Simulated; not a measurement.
# Timings for Cu3Se: PBE, B3LYP and more

Cu3Se has 4 atoms, and is taken here with a charge of +1 and with spin multiplicity 3, which need not be its ground state. A run at the B3LYP-D4/def2-TZVP level (183 basis functions) took 14 s, on 4 threads of an Arm Neoverse V2, building on an earlier run. Every run below took under a minute.

Neighbour distances: Cu–Se 2.36 to 2.40 Å, Cu–Cu 2.35 to 2.47 Å. Single points, computed with an electronic-structure code. Settings: unrestricted; no search from other starts. Each run used 4 threads of an Arm Neoverse V2.
- PBE-D4 (def2-TZVP, 183 functions; started from an earlier run): 15 s; energy −7321.85325 hartree
- r²SCAN-D4 (def2-TZVP, 183 functions; started from an earlier run): 37 s; energy −7322.87860 hartree
- HF (6-31G, 108 functions): 3.7 s; energy −7315.15410 hartree
- B3LYP-D4 (def2-TZVP, 183 functions; started from an earlier run): 14 s; energy −7323.09750 hartree
- PBE0-D4 (def2-TZVP, 183 functions; started from an earlier run): 23 s; energy −7321.89891 hartree
- ωB97M-V (def2-TZVP, 183 functions; started from an earlier run): 49 s; energy −7322.50034 hartree

No ratio to PBE-D4/def2-TZVP is drawn for the higher levels, because of a start from an earlier run.

The B3LYP-D4/def2-TZVP run was launched with `dft run in.yaml --threads 4 --pin off --events-out ev --progress --plain --max-ram 4787MiB`.

Each time is the wall time of a single run on a host shared with other jobs, which makes it rough. The program was a development build of December 2026, and later builds may differ in speed. The results hold for the settings shown, and need not be converged.
